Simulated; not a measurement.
How long does r²SCAN take for Al2GeH5F?

Al2GeH5F has 9 atoms, and is taken here as neutral and with spin multiplicity 1. A run at the r²SCAN-D4/def2-SVP level (107 basis functions) needed 2.3 s, on 2 threads of an Arm Neoverse V1.

Neighbour distances include: Al–Ge 2.58 Å, Al–Al 2.49 Å, Al–F 1.66 Å, Ge–H 1.62 Å. Single points, run with an electronic-structure code. Hardware for each run: 2 threads of an Arm Neoverse V1.

Method     Basis                     Energy (hartree)  Wall time  Notes
r²SCAN-D4  def2-SVP (107 functions)  −2664.11429       2.3 s      no search from other starts
HF         STO-3G (46 functions)     −2630.60856       0.22 s

No cost ratio is given, since the runs differ in settings.

The r²SCAN-D4/def2-SVP run was launched with:
    dft run input.yaml --threads 2 --pin off --max-ram 4350MiB --events-out events.jsonl --progress --plain --runs-dir runs

Each time is the wall time of a single run on a host shared with other jobs, which makes it rough. The program was a development build of December 2026, and later builds may differ in speed. Unless noted, its times include a search for a lower state from other starts. Results belong to these settings; their convergence is not shown here.
